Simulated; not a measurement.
What LDA and CCSD(T) cost for CH5FGeO

CH5FGeO (SMILES O[CH2][GeH2][F]) has 9 atoms, and is taken here as neutral and with spin multiplicity 1. A run at the CCSD(T)/def2-TZVPP level (211 basis functions) finished in 82 s, on 4 threads of an Arm Neoverse V2. Every run below took under five minutes.

Neighbour distances include: Ge–F 1.75 Å, Ge–C 1.97 Å, C–O 1.42 Å, Ge–H 1.54 Å. Single points, run with an electronic-structure code. Each one ran with 4 threads of an Arm Neoverse V2.

Method      Basis                       Energy (hartree)  Correlation energy (hartree)  HOMO–LUMO gap (eV)  Dipole (D)  Wall time  Notes
LDA         def2-TZVPP (211 functions)  −2288.57159       –                             5.10                –           0.80 s
revPBE-D4   def2-TZVPP (211 functions)  −2293.07972       –                             5.31                –           1.2 s
B97M-V      def2-TZVPP (211 functions)  −2292.84943       –                             5.89                –           5.5 s
r²SCAN-D4   def2-TZVPP (211 functions)  −2293.18534       –                             5.93                1.71        3.1 s      also forces
HF          6-31G* (84 functions)       −2307.70113       –                             –                   1.71        0.30 s     density fitting; scalar-relativistic; also forces
HSE06-D4    def2-TZVPP (211 functions)  −2292.80317       –                             6.84                –           1.9 s
PBE0-D4     def2-TZVPP (211 functions)  −2292.81293       –                             7.62                –           1.8 s
r²SCANh-D4  def2-TZVPP (211 functions)  −2293.16547       –                             6.79                –           3.0 s
B2PLYP      def2-TZVPP (211 functions)  −2292.78902       –                             –                   –           3.1 s      12 frozen orbitals
MP2         def2-QZVPP (410 functions)  −2291.85721       −1.24359                      –                   –           13 s       12 frozen orbitals
RPA@PBE     def2-TZVPP (211 functions)  −2291.94061       −1.44579                      –                   –           2.8 s      12 frozen orbitals
CCSD(T)     def2-TZVPP (211 functions)  −2291.53741       −0.97655                      –                   –           82 s       12 frozen orbitals

With matching settings and hardware, B2PLYP/def2-TZVPP took about 2.4 times as long as revPBE-D4/def2-TZVPP, RPA@PBE/def2-TZVPP about 2.2 times and CCSD(T)/def2-TZVPP about 66 times. No ratio to revPBE-D4/def2-TZVPP is drawn for r²SCAN-D4/def2-TZVPP or MP2/def2-QZVPP, since the runs differ in settings.

The CCSD(T)/def2-TZVPP run was launched with:
    dft run in.yaml --threads 4 --pin off --events-out ev --progress --plain --max-ram 10444MiB

Times are wall-clock times, each measured once on a shared host, where other jobs can slow it. The program was a development build of December 2026, and later builds may differ in speed. Unless noted, its times include a search for a lower state from other starts. The results hold for the settings shown, and need not be converged.
